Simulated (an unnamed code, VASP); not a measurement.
# What PBE and HSE06 cost for S

The system is a crystal of composition S. A run at the HSE06 level (6 atoms, 4×4×4 k mesh) finished in 60 s in the unnamed code, on 4 threads of an Arm Neoverse V1.

Cell: 6 atoms, space group R-3, edges of 6.346 Å, angles of 115.3°, 23.15 Å³ per atom. Single points with forces and stress, run with the unnamed code. Settings: no spin polarisation.
- PBE (plane waves to 420 eV with PAW; 4×4×4 mesh; also fields on a grid): 4.3 s on 4 threads of an Intel Xeon at 2.5 GHz (Skylake/Cascade Lake); gap 1.89 eV, pressure 2.4 GPa, largest force 0.186 eV/Å
- r²SCAN (plane waves to 500 eV with PAW; 6×6×6 mesh; also bands on a path): 5.3 s on 4 threads of an Arm Neoverse V1; gap 2.17 eV, pressure 0.7 GPa, largest force 0.060 eV/Å
- HSE06 (plane waves to 420 eV with PAW; 4×4×4 mesh; also bands on a path): 60 s on 4 threads of an Arm Neoverse V1; gap 2.98 eV, pressure 0.2 GPa, largest force 0.355 eV/Å
- PBE0 (plane waves to 420 eV with PAW; 4×4×4 mesh; also bands on a path): 58 s on 4 threads of an AMD EPYC 7R43 (Zen 3); gap 3.72 eV, pressure 0.1 GPa, largest force 0.382 eV/Å

No ratio to PBE is drawn for r²SCAN, HSE06 or PBE0, since the runs differ in hardware and settings. From PBE to HSE06 the gap goes from 1.89 to 2.98 eV.

Starting cell: 6 atoms, space group R-3, edges of 6.373 Å, angles of 115.3°, 23.56 Å³ per atom. Relaxations of cell and atoms, run with VASP 6.6.1. Settings: plane waves to 600 eV with PAW (S); a 5×5×5 k mesh; no spin polarisation. Hardware for each run: 1 MPI rank on an Intel Xeon.
- LDA: relaxed volume 20.24 Å³/atom, gap 1.91 eV
- r²SCAN: relaxed volume 25.27 Å³/atom, gap 2.47 eV

The cell relaxes to 25.27 Å³ per atom with r²SCAN, against 20.24 with LDA.

The HSE06 run was launched with `dft run input.yaml --threads 4 --pin off --max-ram 4608MiB --backend cpu --events-out ev --progress --plain --runs-dir out`.

Each time is the wall time of a single run on a host shared with other jobs, which makes it rough. The times of the unnamed code are those of a development build of December 2026. Gaps are read on the k mesh, which can miss the band edges. The results hold for the settings shown, and need not be converged.
